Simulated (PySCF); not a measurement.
# How long does PBE0 take for C3H16Si4?

C3H16Si4 (SMILES [SiH3]C[SiH2]C[SiH2]C[SiH3]) has 23 atoms, and is taken here as neutral and with spin multiplicity 1. An NMR calculation at the PBE0/pcSseg-1 level (227 basis functions) needed 35 s in PySCF, on 1 thread of an Arm Neoverse V2. Every run below took under a minute.

Neighbour distances: Si–C 1.88 Å, Si–H 1.50 Å, C–H 1.10 Å. NMR calculations, computed with PySCF 2.14.0 (with in-house routines). Settings: pcSseg-1 (227 functions); density fitting. Hardware for each run: 1 thread of an Arm Neoverse V2.
- KT3: 46 s; mean C shielding 191.0 ppm, mean H shielding 28.87 ppm, HOMO–LUMO gap 6.94 eV
- PBE0 (continuum solvent, water): 35 s; mean C shielding 195.4 ppm, mean H shielding 28.73 ppm, HOMO–LUMO gap 8.87 eV

No ratio is drawn from the two times, since the runs differ in settings.

Times are wall-clock times, each measured once on a host shared with other jobs, which makes it rough. The results hold for the settings shown, and need not be converged.
